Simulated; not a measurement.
# The cost of calculations on ZnSiNH5S

ZnSiNH5S has 9 atoms, and is taken here as neutral and with spin multiplicity 1. A run at the r²SCAN-D4/def2-SVP level (106 basis functions) needed 2.4 s, on 2 threads of an Arm Neoverse V1.

Neighbour distances include: Si–S 2.14 Å, Si–N 1.72 Å, Zn–H 1.76 Å, S–H 1.47 Å. Single points, run with an electronic-structure code. Each run used 2 threads of an Arm Neoverse V1.
- r²SCAN-D4 (def2-SVP, 106 functions; no search from other starts): 2.4 s; energy −2524.24435 hartree
- HF (STO-3G, 46 functions): 3.6 s; energy −2492.60469 hartree

No ratio is drawn from the two times, since the runs differ in settings.

The r²SCAN-D4/def2-SVP run was launched with `dft run input.yaml --threads 2 --pin off --max-ram 4350MiB --events-out events.jsonl --progress --plain --runs-dir runs`.

Times are wall-clock times, each measured once on a host shared with other jobs, which makes it rough. The program was a development build of December 2026, and later builds may differ in speed. Unless noted, its times include a search for a lower state from other starts. Results belong to these settings; their convergence is not shown here.
